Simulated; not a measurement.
# The cost of calculations on Si2N2H2

Si2N2H2 (SMILES N=[Si]1N[Si]1) has 6 atoms, and is taken here as neutral and with spin multiplicity 1. A run at the r²SCAN-D4/def2-SVP level (74 basis functions) needed 2.0 s, on 1 thread of an Intel Xeon at 2.7 GHz. Every run below took under ten seconds.

Neighbour distances: Si–Si 2.28 Å, Si–N 1.63 to 1.78 Å, N–H 1.01 Å. Single points, run with an electronic-structure code. Each one ran with 1 thread of an Intel Xeon at 2.7 GHz.

| Method | Basis | Energy (hartree) | HOMO–LUMO gap (eV) | Wall time | Notes |
| --- | --- | --- | --- | --- | --- |
| r²SCAN-D4 | def2-SVP (74 functions) | −689.26589 | 2.17 | 2.0 s | no search from other starts |
| HF | STO-3G (30 functions) | −679.71362 | – | 0.18 s |  |

No cost ratio is given, since the runs differ in settings.

The r²SCAN-D4/def2-SVP run was launched with `dft run input.yaml --threads 1 --pin off --max-ram 2610MiB --events-out events.jsonl --progress --plain --runs-dir runs`.

Each time is the wall time of a single run on a host shared with other jobs, which makes it rough. The times of the program are those of a development build of December 2026. Unless noted, its times include a search for a lower state from other starts. Results belong to these settings; their convergence is not shown here.
